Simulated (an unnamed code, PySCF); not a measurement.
# C5H4Cl2O: results and run times by method

C5H4Cl2O (SMILES ClC1=COC=CC1Cl) has 12 atoms, and is taken here as neutral and with spin multiplicity 1. A run at the CCSD(T)/def2-SVP level (140 basis functions) took 8.4 s in the unnamed code, on 4 threads of an Intel Xeon 6975P-C (Granite Rapids).

Neighbour distances: C–Cl 1.74 to 1.89 Å, C–O 1.36 Å, C–C 1.34 to 1.49 Å, C–H 1.09 to 1.10 Å. Single points, run with the unnamed code. Each one ran with 4 threads of an Intel Xeon 6975P-C (Granite Rapids).
- MP2 (def2-TZVPP, 326 functions; 16 frozen orbitals): 5.7 s; energy −1187.00308 hartree, correlation energy −1.39756 hartree
- CCSD(T) (def2-SVP, 140 functions; 16 frozen orbitals): 8.4 s; energy −1186.18108 hartree, correlation energy −1.19710 hartree

No ratio is drawn from the two times, since the runs differ in settings.

Another geometry was used too. Neighbour distances: C–Cl 1.68 to 1.82 Å, C–O 1.37 to 1.39 Å, C–C 1.35 to 1.52 Å, C–H 1.04 to 1.11 Å. The geometry need not be a minimum. NMR calculation, computed with PySCF 2.14.0 (with in-house routines). Settings: pcSseg-1 (170 functions); density fitting; PBE0. Result: mean C shielding 65.8 ppm, mean H shielding 25.40 ppm, HOMO–LUMO gap 5.97 eV.

Another geometry was used too. Neighbour distances: C–Cl 1.72 to 1.86 Å, C–O 1.35 Å, C–C 1.33 to 1.48 Å, C–H 1.08 to 1.09 Å. Single point, computed with the unnamed code. Settings: def2-SVP (140 functions); no search from other starts. r²SCAN-D4 took 0.94 s on 4 threads of an Intel Xeon 6975P-C (Granite Rapids). Result: energy −1187.82938 hartree.

The CCSD(T)/def2-SVP run was launched with `dft run input.yaml --threads 4 --pin off --max-ram 7830MiB --events-out events.jsonl --progress --plain --runs-dir runs`.

Each time is the wall time of a single run on a host shared with other jobs, which makes it rough. The times of the unnamed code are those of a development build of December 2026. Unless noted, its times include a search for a lower state from other starts. Results belong to these settings; their convergence is not shown here.
